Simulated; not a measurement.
# Timings for C10H22N2Sn: PBE, B3LYP and more

C10H22N2Sn has 35 atoms, and is taken here with a charge of +1 and with spin multiplicity 2. A run at the B3LYP-D4/def2-TZVP level (554 basis functions) needed 3.4 s, on one NVIDIA H100 GPU and 2 threads of an AMD EPYC 7R13 (Zen 3), building on an earlier run.

Neighbour distances include: Sn–N 2.05 to 2.06 Å, Sn–C 2.15 to 2.16 Å, C–N 1.45 Å, C–C 1.54 to 1.55 Å. Single points, computed with an electronic-structure code. Settings: def2-TZVP (554 functions); unrestricted; no search from other starts; density fitting; core potential. Each run used one NVIDIA H100 GPU and 2 threads of an AMD EPYC 7R13 (Zen 3).
- PBE-D4 (started from an earlier run): 3.5 s; energy −717.38459 hartree
- B3LYP-D4 (started from an earlier run): 3.4 s; energy −718.16300 hartree
- PBE0-D4: 4.2 s; energy −717.45280 hartree

No ratio to PBE-D4 is drawn for B3LYP-D4 or PBE0-D4, because of different settings or a start from an earlier run.

The starting geometry is the same as above. Geometry optimisation, computed with an electronic-structure code. Settings: def2-SVP (304 functions); unrestricted; no search from other starts; core potential. r²SCAN-D4 took 3.7 min on one NVIDIA H100 GPU and 2 threads of an AMD EPYC 7R13 (Zen 3). Result: energy −717.27922 hartree.

The B3LYP-D4/def2-TZVP run was launched with `dft run in.yaml --threads 2 --pin off --events-out ev --progress --plain --max-ram 20480MiB --backend cuda --devices 0, --max-vram 18GiB`.

Each time is the wall time of a single run on a host shared with other jobs, which makes it rough. Other jobs may have used the GPU too. The times of the program are those of a development build of December 2026. The results hold for the settings shown, and need not be converged.
